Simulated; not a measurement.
# How long does B3LYP take for Al11N11H28?

Al11N11H28 has 50 atoms, and is taken here with a charge of +1 and with spin multiplicity 2. A run at the B3LYP-D4/def2-TZVP level (916 basis functions) took 34 s, on one NVIDIA H100 GPU and 2 threads of an AMD EPYC 7R13 (Zen 3), building on an earlier run. Every run below took under a minute.

Neighbour distances: Al–Al 2.99 Å, Al–N 1.88 to 1.99 Å, Al–H 1.60 to 1.63 Å, N–H 1.03 to 1.04 Å. Single points, computed with an electronic-structure code. Settings: def2-TZVP (916 functions); unrestricted; no search from other starts; density fitting. Hardware for each run: one NVIDIA H100 GPU and 2 threads of an AMD EPYC 7R13 (Zen 3).

| Method | Energy (hartree) | Wall time | Notes |
| --- | --- | --- | --- |
| PBE-D4 | −3284.82947 | 32 s | started from an earlier run |
| B3LYP-D4 | −3287.41012 | 34 s | started from an earlier run |
| PBE0-D4 | −3285.12295 | 39 s |  |

No ratio to PBE-D4 is drawn for B3LYP-D4 or PBE0-D4, because of different settings or a start from an earlier run. A busy host probably lengthened the run of PBE0-D4.

The B3LYP-D4 run was launched with `dft run in.yaml --threads 2 --pin off --events-out ev --progress --plain --max-ram 32768MiB --backend cuda --devices 0, --max-vram 18GiB`.

Each time is the wall time of a single run on a host shared with other jobs, which makes it rough. Other jobs may have used the GPU too. The program was a development build of December 2026, and later builds may differ in speed. Results belong to these settings; their convergence is not shown here.
